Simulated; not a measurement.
Timings for TaGe: PBE, CCSDT(Q) and more

TaGe has 2 atoms, and is taken here with a charge of +1 and with spin multiplicity 7, which need not be its ground state. A run at the CCSDT(Q)/def2-SVP level (64 basis functions) took 56 s, on 1 thread of an Intel Xeon 6975P-C (Granite Rapids).

Neighbour distances: Ta–Ge 2.50 Å. Single points, computed with an electronic-structure code. Settings: core potential.

Method    Basis                       Energy (hartree)  Correlation energy (hartree)  Wall time  Hardware                                            Notes
PBE       def2-SVP (64 functions)     −2133.02972       –                             8.5 s      1 thread, Intel Xeon 6975P-C (Granite Rapids)       unrestricted
revPBE    def2-SVP (64 functions)     −2133.22629       –                             8.5 s      1 thread, Intel Xeon 6975P-C (Granite Rapids)       unrestricted
r²SCAN    def2-SVP (64 functions)     −2133.34119       –                             20 s       1 thread, Intel Xeon 6975P-C (Granite Rapids)       unrestricted
HF        def2-SVP (64 functions)     −2131.15810       –                             2.7 s      1 thread, Intel Xeon 6975P-C (Granite Rapids)       unrestricted
B3LYP     def2-SVP (64 functions)     −2133.36628       –                             3.2 s      1 thread, Intel Xeon 6975P-C (Granite Rapids)       unrestricted
PBE0      def2-SVP (64 functions)     −2133.04041       –                             3.2 s      1 thread, Intel Xeon 6975P-C (Granite Rapids)       unrestricted
ωB97M-V   def2-SVP (64 functions)     −2133.10202       –                             14 s       1 thread, Intel Xeon 6975P-C (Granite Rapids)       unrestricted
B2PLYP    def2-SVP (64 functions)     −2132.69722       –                             6.5 s      1 thread, Intel Xeon 6975P-C (Granite Rapids)       18 frozen orbitals; unrestricted
MP2       def2-SVP (64 functions)     −2131.25390       −0.09580                      15 s       1 thread, Intel Xeon 6975P-C (Granite Rapids)       18 frozen orbitals; unrestricted
RPA@PBE   def2-SVP (64 functions)     −2131.35633       −0.23061                      13 s       1 thread, Intel Xeon 6975P-C (Granite Rapids)       18 frozen orbitals; unrestricted
CCSD(T)   def2-SVP (64 functions)     −2131.28167       −0.12357                      26 s       1 thread, Intel Xeon 6975P-C (Granite Rapids)       18 frozen orbitals; unrestricted
CCSD(T)   def2-TZVPP (104 functions)  −2131.58016       −0.14890                      28 s       1 × NVIDIA H100 + 2 threads, AMD EPYC 7R13 (Zen 3)  18 frozen orbitals; restricted open-shell
CCSDT(Q)  def2-SVP (64 functions)     −2131.28338       −0.12527                      56 s       1 thread, Intel Xeon 6975P-C (Granite Rapids)       18 frozen orbitals; unrestricted

No ratio to PBE/def2-SVP is drawn for the higher levels, because of different hardware or settings or searches for a lower state. CCSDT(Q)/def2-SVP lies 1.71 millihartree below CCSD(T)/def2-SVP.

The CCSDT(Q)/def2-SVP run was launched with:
    dft run in.yaml --threads 1 --pin off --events-out ev --progress --plain --max-ram 2393MiB

Each time is the wall time of a single run on a shared host, where other jobs can slow it. Other jobs may have used the GPU too. The times of the program are those of a development build of December 2026. Unless noted, its times include a search for a lower state from other starts. The results hold for the settings shown, and need not be converged.
